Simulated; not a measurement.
# Timings for SiSbNH6S: HF and r²SCAN

SiSbNH6S (SMILES [NH3+][Sb-][S][SiH3]) has 10 atoms, and is taken here as neutral and with spin multiplicity 1. A run at the r²SCAN-D4/def2-SVP level (106 basis functions) took 6.0 s, on 2 threads of an AMD EPYC (Zen 3).

Neighbour distances include: Sb–S 2.49 Å, Sb–N 2.51 Å, Si–S 2.12 Å, Si–H 1.45 to 1.46 Å. Single points, computed with an electronic-structure code. Hardware for each run: 2 threads of an AMD EPYC (Zen 3).
- r²SCAN-D4 (def2-SVP, 106 functions; no search from other starts; core potential): 6.0 s; energy −986.06340 hartree
- HF (STO-3G, 56 functions): 2.8 s; energy −6987.36256 hartree

No ratio is drawn from the two times, since the runs differ in settings.

The r²SCAN-D4/def2-SVP run was launched with `dft run input.yaml --threads 2 --pin off --max-ram 4350MiB --events-out events.jsonl --progress --plain --runs-dir runs`.

Each time is the wall time of a single run on a shared host, where other jobs can slow it. The program was a development build of December 2026, and later builds may differ in speed. Unless noted, its times include a search for a lower state from other starts. Results belong to these settings; their convergence is not shown here.
